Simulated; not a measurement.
# CuHg32S32: results and run times by method

The system is a supercell of composition CuHg32S32 with a charge of +1 per cell. A run at the HSE06 level (65 atoms, 1×1×1 shifted k mesh) needed 35 s, on one NVIDIA GB200 GPU and 8 threads of an Arm Neoverse V2. Every run below took under a minute.

Cell: 65 atoms, edges of 11.754 Å, angles of 90°, 24.98 Å³ per atom. Single point with forces, populations and analysis of states, computed with an electronic-structure code. Settings: plane waves to 420 eV with PAW; a 1×1×1 shifted k mesh; no spin polarisation; symmetry off. HSE06 took 35 s on one NVIDIA GB200 GPU and 8 threads of an Arm Neoverse V2. Result: gap 1.74 eV, largest force 0.244 eV/Å.

Starting cell: 65 atoms, edges of 11.754 Å, angles of 90°, 24.98 Å³ per atom. Its atoms' positions may differ from those above. Relaxation of the atoms, run with an electronic-structure code. Further output: populations. Settings: plane waves to 420 eV with PAW; a 1×1×1 shifted k mesh; no spin polarisation; symmetry off. PBEsol took 16 s on one NVIDIA GB200 GPU and 8 threads of an Arm Neoverse V2. Result: gap 0.80 eV.

The HSE06 run was launched with `dft run in.yaml --threads 8 --pin off --max-ram 118750MiB --runs-dir r --events-out ev --progress --plain --backend cuda --devices 0, --max-vram 170GiB`.

Times are wall-clock times, each measured once on a host shared with other jobs, which makes it rough. Other jobs may have used the GPU too. The times of the program are those of a development build of December 2026. Gaps lie between the cell's highest filled and lowest empty level on the k mesh. Results belong to these settings; their convergence is not shown here.
